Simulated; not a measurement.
# Cs8Ca7SiF24: results and run times by method

The system is a supercell of composition Cs8Ca7SiF24. A run at the r²SCAN level (40 atoms, 1×1×1 shifted k mesh) finished in 4.1 s, on one NVIDIA GB300 GPU and 8 threads of an Arm Neoverse V2. Every run below took under five minutes.

Cell: 40 atoms, edges of 8.989 Å, angles of 90°, 18.16 Å³ per atom. Single point with forces, populations and analysis of states, run with an electronic-structure code. Settings: plane waves to 500 eV with PAW; a 1×1×1 shifted k mesh; no spin polarisation; symmetry off. r²SCAN took 4.1 s on one NVIDIA GB300 GPU and 8 threads of an Arm Neoverse V2. Result: gap 5.48 eV, largest force 0.402 eV/Å.

Starting cell: 40 atoms, edges of 8.989 Å, angles of 90°, 18.16 Å³ per atom. Its atoms' positions may differ from those above. Relaxation of the atoms, run with an electronic-structure code. Further output: populations. Settings: plane waves to 420 eV with PAW; a 1×1×1 shifted k mesh; no spin polarisation; symmetry off. PBEsol took 60 s on 7 threads of an Arm Neoverse V2. Result: gap 4.95 eV.

The r²SCAN run was launched with `dft run in.yaml --threads 8 --pin off --max-ram 118750MiB --runs-dir r --events-out ev --progress --plain --backend cuda --devices 0,`.

Each time is the wall time of a single run on a shared host, where other jobs can slow it. Other jobs may have used the GPU too. The times of the program are those of a development build of December 2026. Gaps lie between the cell's highest filled and lowest empty level on the k mesh. The 1×1×1 mesh is coarse, and a denser one would cost more. The results hold for the settings shown, and need not be converged.
